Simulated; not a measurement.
# How long does CCSD(T) take for CAlOTe?

CAlOTe (SMILES O=[C-][Al+][Te-]) has 4 atoms, and is taken here with a charge of −1 and with spin multiplicity 3, which need not be its ground state. A run at the CCSD(T)/def2-SVPD level (102 basis functions) took 55 s, on 1 thread of an Arm Neoverse V2.

Neighbour distances: Al–Te 2.47 Å, Al–C 1.93 Å, C–O 1.18 Å. Single points, run with an electronic-structure code. Settings: unrestricted; core potential. Each run used 1 thread of an Arm Neoverse V2.

| Method | Basis | Energy (hartree) | Correlation energy (hartree) | Wall time | Notes |
| --- | --- | --- | --- | --- | --- |
| PBE0 | def2-TZVPD (179 functions) | −623.67336 | – | 15 s | also forces |
| MP2 | def2-TZVPPD (184 functions) | −622.64806 | −0.88126 | 17 s | 11 frozen orbitals |
| CCSD(T) | def2-SVPD (102 functions) | −622.06038 | −0.51555 | 55 s | 11 frozen orbitals |

No ratio to PBE0/def2-TZVPD is drawn for MP2/def2-TZVPPD or CCSD(T)/def2-SVPD, since the runs differ in settings.

Another geometry was used too. Neighbour distances: Al–Te 2.43 Å, Al–C 1.92 Å, C–O 1.26 Å. Single point, computed with an electronic-structure code. Settings: def2-SVPD (102 functions); unrestricted; no search from other starts; core potential. r²SCAN-D4 took 5.1 s on 1 thread of an Arm Neoverse V2. Result: energy −623.69990 hartree.

The CCSD(T)/def2-SVPD run was launched with `dft run input.yaml --threads 1 --pin off --max-ram 2610MiB --events-out events.jsonl --progress --plain --runs-dir runs`.

Times are wall-clock times, each measured once on a shared host, where other jobs can slow it. The program was a development build of December 2026, and later builds may differ in speed. Unless noted, its times include a search for a lower state from other starts. The results hold for the settings shown, and need not be converged.
